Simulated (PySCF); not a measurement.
# C6H5FOS2: results and run times by method

C6H5FOS2 (SMILES CC(=S)c1cc(O)c(F)s1) has 15 atoms, and is taken here as neutral and with spin multiplicity 1. A run at the B3LYP/def2-SVP level (173 basis functions) needed 20 s in PySCF, on 1 thread of an Arm Neoverse N1. Every run below took under a minute.

Neighbour distances include: C–S 1.64 to 1.75 Å, C–F 1.33 Å, C–O 1.35 Å, C–C 1.38 to 1.49 Å. NMR calculation, computed with PySCF 2.14.0 (with in-house routines). Settings: pcSseg-1 (209 functions); density fitting; continuum solvent, acetonitrile. mPW1PW91 took 54 s on 1 thread of an Arm Neoverse N1. Result: mean C shielding 42.2 ppm, mean H shielding 27.05 ppm, HOMO–LUMO gap 3.84 eV.

The geometry is the same as above. Single point, computed with PySCF 2.14.0 (with in-house routines). Settings: def2-SVP (173 functions); density fitting; continuum solvent, acetonitrile. B3LYP took 20 s on 1 thread of an Arm Neoverse N1. Result: energy −1202.54047 hartree, HOMO–LUMO gap 3.41 eV, dipole 1.48 D.

Times are wall-clock times, each measured once on a host shared with other jobs, which makes it rough. The results hold for the settings shown, and need not be converged.
